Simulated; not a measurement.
# Timings for C8H20N2Si2: SVWN5, RPA@r²SCAN and more

C8H20N2Si2 (SMILES C[Si](C)(C)N=CC=N[Si](C)(C)C) has 32 atoms, and is taken here as neutral and with spin multiplicity 3, which need not be its ground state. A run at the RPA@r²SCAN/aug-pcseg-2 level (1020 basis functions) took 24 s, on one NVIDIA H100 GPU and 11 threads of an AMD EPYC 7R13 (Zen 3). Every run below took under a minute.

Neighbour distances include: Si–N 1.75 Å, Si–C 1.87 Å, C–N 1.26 Å, C–C 1.48 Å. Single points, run with an electronic-structure code. Settings: unrestricted. Each run used one NVIDIA H100 GPU and 11 threads of an AMD EPYC 7R13 (Zen 3).

| Method | Basis | Energy (hartree) | Correlation energy (hartree) | Wall time | Notes |
| --- | --- | --- | --- | --- | --- |
| SVWN5 | x2c-TZVPPall (674 functions) | −1000.75910 | – | 4.7 s | density fitting |
| r²SCANh | cc-pVDZ (276 functions) | −1005.04449 | – | 3.7 s |  |
| RPA@r²SCAN | aug-pcseg-2 (1020 functions) | −1004.67345 | −3.27876 | 24 s | 20 frozen orbitals |

No ratio to SVWN5/x2c-TZVPPall is drawn for r²SCANh/cc-pVDZ or RPA@r²SCAN/aug-pcseg-2, since the runs differ in settings.

The RPA@r²SCAN/aug-pcseg-2 run was launched with `dft run in.yaml --threads 11 --pin off --events-out ev --progress --plain --max-ram 110592MiB --backend cuda --devices 0, --max-vram 75GiB`.

Each time is the wall time of a single run on a host shared with other jobs, which makes it rough. The times of the program are those of a development build of December 2026. Unless noted, its times include a search for a lower state from other starts. The results hold for the settings shown, and need not be converged.
